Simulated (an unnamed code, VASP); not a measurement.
# What PBE and HSE06 cost for YNi2P2

The system is a crystal of composition YNi2P2. A run at the HSE06 level (5 atoms, 3×3×3 k mesh) needed 29 min in VASP, with 1 MPI rank on an AMD EPYC 7R13 (Zen 3).

Starting cell: 5 atoms, space group I4/mmm, edges of 5.436 Å, angles of 138.1°, 138.1° and 60.7°, 14.17 Å³ per atom. Relaxations of cell and atoms, computed with the unnamed code. Settings: a 14×14×14 k mesh; no spin polarisation.

| Method | Basis | Relaxed volume (Å³/atom) | Gap (eV) | Hardware |
| --- | --- | --- | --- | --- |
| PBE | PAW, 420 eV | 14.17 | none | 1 thread, Arm Neoverse V1 |
| r²SCAN | PAW, 500 eV | 13.92 | none | 4 threads, Arm Neoverse N1 |

Another cell: 5 atoms, space group I4/mmm, edges of 3.898, 3.898 and 5.460 Å, angles of 69.1°, 69.1° and 90°, 14.32 Å³ per atom. Single point with forces and stress, computed with VASP 6.6.1. Settings: plane waves to 520 eV with PAW (Ni, P, Y_sv); a 3×3×3 k mesh; no spin polarisation. HSE06 took 29 min with 1 MPI rank on an AMD EPYC 7R13 (Zen 3). Result: no gap, pressure −6.0 GPa, largest force 0.170 eV/Å.

The time of HSE06 includes a first step with PBE, which took 15 s.

Each step of the HSE06 run was launched with `mpirun -np 1 vasp_std > vasp.out`.

Each time is the wall time of a single run on a shared host, where other jobs can slow it. The unnamed code was a development build of December 2026. The 3×3×3 mesh is coarse, and a denser one would cost more. The results hold for the settings shown, and need not be converged.
